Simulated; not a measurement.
# Timings for K2Na: PBE, PBE0 and more

K2Na has 3 atoms, and is taken here with a charge of +1 and with spin multiplicity 3, which need not be its ground state. A run at the PBE0/def2-TZVP level (98 basis functions) took 3.2 s, on 4 threads of an Arm Neoverse V1. Every run below took under ten seconds.

Neighbour distances: K–K 4.08 Å, K–Na 3.87 to 4.36 Å. Single points, run with an electronic-structure code. Settings: def2-TZVP (98 functions); unrestricted; no search from other starts. Each one ran with 4 threads of an Arm Neoverse V1.
- PBE (started from an earlier run): 2.0 s; energy −1361.40984 hartree
- r²SCAN (started from an earlier run): 6.0 s; energy −1361.85945 hartree
- PBE0: 3.2 s; energy −1361.52199 hartree

No ratio to PBE is drawn for r²SCAN or PBE0, because of different settings or a start from an earlier run.

The PBE0 run was launched with `dft run in.yaml --threads 4 --pin off --events-out ev --progress --plain --max-ram 3916MiB`.

Each time is the wall time of a single run on a host shared with other jobs, which makes it rough. The times of the program are those of a development build of December 2026. The results hold for the settings shown, and need not be converged.
